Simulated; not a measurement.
# What LDA and CCSD(T) cost for AlH5SeO3

AlH5SeO3 (SMILES [OH][Al-]([OH])([OH])[SeH2+]) has 10 atoms, and is taken here as neutral and with spin multiplicity 1. A run at the CCSD(T)/def2-TZVPP level (253 basis functions) finished in 3.8 min, on 4 threads of an Arm Neoverse V2. Every run below took under five minutes.

Neighbour distances: Al–Se 2.67 Å, Al–O 1.71 Å, Se–H 1.47 Å, O–H 0.96 Å. Single points, run with an electronic-structure code. Hardware for each run: 4 threads of an Arm Neoverse V2.

| Method | Basis | Energy (hartree) | Correlation energy (hartree) | HOMO–LUMO gap (eV) | Dipole (D) | Wall time | Notes |
| --- | --- | --- | --- | --- | --- | --- | --- |
| LDA | def2-TZVPP (253 functions) | −2866.85488 | – | 5.03 | – | 1.1 s |  |
| revPBE-D4 | def2-TZVPP (253 functions) | −2872.64930 | – | 4.92 | – | 1.9 s |  |
| B97M-V | def2-TZVPP (253 functions) | −2872.39658 | – | 5.54 | – | 9.0 s |  |
| r²SCAN-D4 | def2-TZVPP (253 functions) | −2872.82213 | – | 5.52 | 2.35 | 4.6 s | also forces |
| BHLYP-D4 | def2-TZVPP (253 functions) | −2872.85371 | – | 9.56 | – | 3.2 s |  |
| HSE06-D4 | def2-TZVPP (253 functions) | −2872.31430 | – | 6.54 | – | 3.3 s |  |
| PBE0-D4 | def2-TZVPP (253 functions) | −2872.32807 | – | 7.33 | – | 3.0 s |  |
| PBE-QIDH | def2-TZVPP (253 functions) | −2871.89500 | – | – | – | 5.5 s | 17 frozen orbitals |
| MP2 | def2-QZVPP (480 functions) | −2871.10221 | −1.47007 | – | – | 20 s | 17 frozen orbitals |
| RPA@PBE | def2-TZVPP (253 functions) | −2871.18307 | −1.68494 | – | – | 5.5 s | 17 frozen orbitals |
| CCSD(T) | def2-TZVPP (253 functions) | −2870.72181 | −1.15635 | – | – | 3.8 min | 17 frozen orbitals |

On like hardware and at like settings, PBE-QIDH/def2-TZVPP took about 4.8 times as long as LDA/def2-TZVPP, RPA@PBE/def2-TZVPP about 4.8 times and CCSD(T)/def2-TZVPP about 200 times. No ratio to LDA/def2-TZVPP is drawn for r²SCAN-D4/def2-TZVPP or MP2/def2-QZVPP, since the runs differ in settings.

The CCSD(T)/def2-TZVPP run was launched with `dft run in.yaml --threads 4 --pin off --events-out ev --progress --plain --max-ram 10444MiB`.

Each time is the wall time of a single run on a shared host, where other jobs can slow it. The times of the program are those of a development build of December 2026. Unless noted, its times include a search for a lower state from other starts. Results belong to these settings; their convergence is not shown here.
